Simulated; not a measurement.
# Mo23BiS48 at 3 levels of theory: results, times and hardware

The system is a supercell of composition Mo23BiS48 with a charge of −1 per cell. A run at the HSE06 level (72 atoms, 1×1×1 shifted k mesh) took 34 s, on one NVIDIA H100 GPU and 4 threads of an AMD EPYC 7R13 (Zen 3), building on an earlier run.

Cell: 72 atoms, edges of 10.816, 10.816 and 12.083 Å, angles of 90°, 90° and 120°, 17.00 Å³ per atom. Single points with forces, run with an electronic-structure code. Settings: no spin polarisation. Hardware for each run: one NVIDIA H100 GPU and 4 threads of an AMD EPYC 7R13 (Zen 3).
- PBE (plane waves to 420 eV with PAW (an earlier set); 2×2×2 shifted mesh; started from an earlier run; also populations and analysis of states): 14 s; gap 0.42 eV, largest force 0.146 eV/Å
- r²SCAN (plane waves to 500 eV with PAW (an earlier set); 1×1×1 shifted mesh): 5.2 s; gap 0.45 eV, largest force 0.243 eV/Å
- HSE06 (plane waves to 420 eV with PAW (an earlier set); 1×1×1 shifted mesh; started from an earlier run; also populations and analysis of states): 34 s; largest force 0.624 eV/Å

No ratio to PBE is drawn for r²SCAN or HSE06, since the runs differ in settings. At one k point in this cell, the results of HSE06 may be off.

Each time is the wall time of a single run on a host shared with other jobs, which makes it rough. Other jobs may have used the GPU too. The program was a development build of December 2026, and later builds may differ in speed. Gaps lie between the cell's highest filled and lowest empty level on the k mesh. Results belong to these settings; their convergence is not shown here.
